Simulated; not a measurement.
# GaAlH3O2 at 2 levels of theory: results, times and hardware

GaAlH3O2 has 7 atoms, and is taken here with a charge of +1 and with spin multiplicity 1. A run at the r²SCAN-D4/def2-SVP level (93 basis functions) took 0.89 s, on 2 threads of an Intel Xeon 6975P-C (Granite Rapids).

Neighbour distances: Al–O 1.70 Å, Al–H 1.48 Å, O–H 0.96 Å. No bond of normal length joins AlH3O2 and Ga, which come within 2.47 Å. Single points, computed with an electronic-structure code. Hardware for each run: 2 threads of an Intel Xeon 6975P-C (Granite Rapids).

| Method | Basis | Energy (hartree) | HOMO–LUMO gap (eV) | Wall time | Notes |
| --- | --- | --- | --- | --- | --- |
| r²SCAN-D4 | def2-SVP (93 functions) | −2318.88128 | 5.39 | 0.89 s | no search from other starts |
| HF | STO-3G (40 functions) | −2289.24254 | – | 0.42 s |  |

No cost ratio is given, since the runs differ in settings.

The r²SCAN-D4/def2-SVP run was launched with `dft run input.yaml --threads 2 --pin off --max-ram 4350MiB --events-out events.jsonl --progress --plain --runs-dir runs`.

Times are wall-clock times, each measured once on a host shared with other jobs, which makes it rough. The program was a development build of December 2026, and later builds may differ in speed. Unless noted, its times include a search for a lower state from other starts. The results hold for the settings shown, and need not be converged.
